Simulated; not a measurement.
C2H9BO4Si at 10 levels of theory: results, times and hardware

C2H9BO4Si has 17 atoms, and is taken here as neutral and with spin multiplicity 1. A run at the CCSD(T)/def2-TZVPP level took 28 s, on one NVIDIA H100 GPU and 2 threads of an AMD EPYC 7R13 (Zen 3).

Neighbour distances include: Si–O 1.64 to 1.65 Å, B–O 1.37 Å, B–C 1.57 to 1.58 Å, O–H 0.96 Å. Single points, run with an electronic-structure code. Settings: def2-TZVPP.

Method     Energy (hartree)  Dipole (D)  Wall time  Hardware                                                Notes
LDA        −693.00237        0.98        1.8 s      8 threads, Intel Xeon Platinum 8488C (Sapphire Rapids)  also forces
PBE-D4     −696.73113        1.00        2.8 s      8 threads, Intel Xeon Platinum 8488C (Sapphire Rapids)  also forces
B97M-V     −697.20177        0.97        7.3 s      8 threads, Intel Xeon Platinum 8488C (Sapphire Rapids)  also forces
r²SCAN-D4  −697.11885        0.96        4.2 s      8 threads, Intel Xeon Platinum 8488C (Sapphire Rapids)  also forces
B3LYP-D4   −697.40297        0.97        5.7 s      8 threads, Intel Xeon Platinum 8488C (Sapphire Rapids)  also forces
PBE0-D4    −696.78169        0.95        5.6 s      8 threads, Intel Xeon Platinum 8488C (Sapphire Rapids)  also forces
ωB97M-V    −697.19202        0.98        9.6 s      8 threads, Intel Xeon Platinum 8488C (Sapphire Rapids)  also forces
PBE-QIDH   −696.64050        –           7.3 s      8 threads, Intel Xeon Platinum 8488C (Sapphire Rapids)
MP2        −696.05884        –           5.1 s      8 threads, Intel Xeon Platinum 8488C (Sapphire Rapids)
CCSD(T)    −696.15831        –           28 s       1 × NVIDIA H100 + 2 threads, AMD EPYC 7R13 (Zen 3)

On like hardware and at like settings, r²SCAN-D4 took about 1.5 times as long as PBE-D4, and ωB97M-V about 3.4 times. No ratio to PBE-D4 is drawn for PBE-QIDH, MP2 or CCSD(T), since the runs differ in hardware or settings.

The MP2 run was launched with:
    dft run input.yaml --threads 8 --pin off --max-ram 18432MiB --backend cpu --events-out ev --progress --plain --runs-dir out

Times are wall-clock times, each measured once on a shared host, where other jobs can slow it. Other jobs may have used the GPU too. The times of the program are those of a development build of December 2026. Unless noted, its times include a search for a lower state from other starts. Results belong to these settings; their convergence is not shown here.
